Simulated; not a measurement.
# C18H12 at 2 levels of theory: results, times and hardware

The system is a wire of composition C18H12. A run at the HSE06 level (30 atoms, 1×1×6 k mesh) needed 18 s, on one NVIDIA GB300 GPU and 8 threads of an Arm Neoverse V2. Every run below took under a minute.

Cell: 30 atoms, edges of 19.400, 19.400 and 2.513 Å, angles of 90°. Single point with forces, populations and analysis of states, computed with an electronic-structure code. Settings: plane waves to 420 eV with PAW; a 1×1×6 k mesh; no spin polarisation. HSE06 took 18 s on one NVIDIA GB300 GPU and 8 threads of an Arm Neoverse V2. Result: gap 4.36 eV, largest force 0.378 eV/Å.

Starting cell: 30 atoms, edges of 19.400, 19.400 and 2.513 Å, angles of 90°. Its atoms' positions may differ from those above. Relaxation of the atoms, computed with an electronic-structure code. Further output: populations. Settings: plane waves to 420 eV with PAW; a 1×1×8 k mesh; no spin polarisation. PBEsol took 4.2 s on one NVIDIA GB300 GPU and 8 threads of an Arm Neoverse V2. Result: gap 3.59 eV.

The HSE06 run was launched with `dft run in.yaml --threads 8 --pin off --max-ram 118750MiB --runs-dir r --events-out ev --progress --plain --backend cuda --devices 0,`.

Times are wall-clock times, each measured once on a host shared with other jobs, which makes it rough. Other jobs may have used the GPU too. The times of the program are those of a development build of December 2026. Gaps lie between the cell's highest filled and lowest empty level on the k mesh. The results hold for the settings shown, and need not be converged.
